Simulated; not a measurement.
# BSiNH7F: results and run times by method

BSiNH7F has 11 atoms, and is taken here as neutral and with spin multiplicity 1. A geometry optimisation at the PBE0-D4/6-31G* level (78 basis functions) took 43 s, on 1 thread of an Arm Neoverse V1. Every run below took under a minute.

Neighbour distances at the start include: B–Si 1.97 Å, B–N 1.39 Å, Si–H 1.49 to 1.51 Å, F–H 0.93 Å. No bond of normal length joins BSiNH6 and HF, which come within 2.02 Å. Geometry optimisation, run with an electronic-structure code. Settings: 6-31G* (78 functions). PBE0-D4 took 43 s on 1 thread of an Arm Neoverse V1. Result: energy −472.81187 hartree, dipole 1.59 D.

Neighbour distances at the start include: B–Si 1.98 Å, B–N 1.40 Å, Si–H 1.49 to 1.52 Å, F–H 0.93 Å. No bond of normal length joins BSiNH6 and HF, which come within 1.90 Å. Geometry optimisation, computed with an electronic-structure code. Settings: def2-SVP (95 functions). r²SCAN-D4 took 15 s on 2 threads of an AMD EPYC 9R45 (Zen 5). Result: energy −472.81131 hartree, dipole 2.97 D.

The PBE0-D4/6-31G* run was launched with `dft run input.yaml --threads 1 --pin off --max-ram 2048MiB --backend cpu --events-out ev --progress --plain --runs-dir out`.

Times are wall-clock times, each measured once on a host shared with other jobs, which makes it rough. The times of the program are those of a development build of December 2026. Unless noted, its times include a search for a lower state from other starts. The results hold for the settings shown, and need not be converged.
